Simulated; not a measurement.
# ClF3: results and run times by method

The system is a crystal of composition ClF3. A relaxation of cell and atoms at the r²SCAN level (8 atoms, 12×12×12 k mesh) finished in 8.8 min, on 1 thread of an Arm Neoverse V2.

Starting cell: 8 atoms, space group R-3c, edges of 5.701 Å, angles of 58.7°, 15.88 Å³ per atom. Relaxations of cell and atoms, computed with an electronic-structure code. Settings: a 12×12×12 k mesh; no spin polarisation.

| Method | Basis | Relaxed volume (Å³/atom) | Gap (eV) | Wall time | Hardware |
| --- | --- | --- | --- | --- | --- |
| PBE | PAW, 420 eV | 16.90 | none | 9.0 min | 1 thread, Intel Xeon at 2.7 GHz |
| r²SCAN | PAW, 500 eV | 16.43 | none | 8.8 min | 1 thread, Arm Neoverse V2 |

No cost ratio is given, since the runs differ in hardware and settings.

The r²SCAN run was launched with `dft run input.yaml --threads 1 --pin off --max-ram 3072MiB --backend cpu --events-out ev --progress --plain --runs-dir out`.

Each time is the wall time of a single run on a shared host, where other jobs can slow it. The program was a development build of December 2026, and later builds may differ in speed. The results hold for the settings shown, and need not be converged.
